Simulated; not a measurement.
# B5P5 at 8 levels of theory: results, times and hardware

B5P5 has 10 atoms, and is taken here as neutral and with spin multiplicity 3, which need not be its ground state. A run at the CCSD(T)/def2-SVP level (160 basis functions) finished in 2.2 min, on 4 threads of an Arm Neoverse V2, building on an earlier run. Every run below took under five minutes.

Neighbour distances: P–P 2.36 Å, B–P 1.82 to 1.92 Å, B–B 1.61 to 1.99 Å. Single points, run with an electronic-structure code. Settings: unrestricted; no search from other starts. Each one ran with 4 threads of an Arm Neoverse V2.

| Method | Basis | Energy (hartree) | Correlation energy (hartree) | Wall time | Notes |
| --- | --- | --- | --- | --- | --- |
| PBE-D4 | def2-TZVP (340 functions) | −1830.14783 | – | 12 s | started from an earlier run |
| B97M-V | def2-TZVP (340 functions) | −1830.73135 | – | 52 s | started from an earlier run |
| r²SCAN-D4 | def2-TZVP (340 functions) | −1830.88839 | – | 32 s | started from an earlier run |
| HF | STO-3G (70 functions) | −1806.37022 | – | 1.3 s |  |
| B3LYP-D4 | def2-TZVP (340 functions) | −1831.18114 | – | 40 s | started from an earlier run |
| PBE0-D4 | def2-TZVP (340 functions) | −1830.28904 | – | 41 s | started from an earlier run |
| MP2 | def2-TZVP (340 functions) | −1828.27346 | −1.16571 | 27 s | 30 frozen orbitals; started from an earlier run |
| CCSD(T) | def2-SVP (160 functions) | −1827.48005 | −1.08342 | 2.2 min | 30 frozen orbitals; started from an earlier run |

No ratio to PBE-D4/def2-TZVP is drawn for the higher levels, because of different settings or a start from an earlier run. ⟨S²⟩ of the unrestricted determinant reaches 2.32, against 2.00 for a pure spin state.

The CCSD(T)/def2-SVP run was launched with `dft run in.yaml --threads 4 --pin off --events-out ev --progress --plain --max-ram 6963MiB`.

Times are wall-clock times, each measured once on a shared host, where other jobs can slow it. The times of the program are those of a development build of December 2026. Results belong to these settings; their convergence is not shown here.
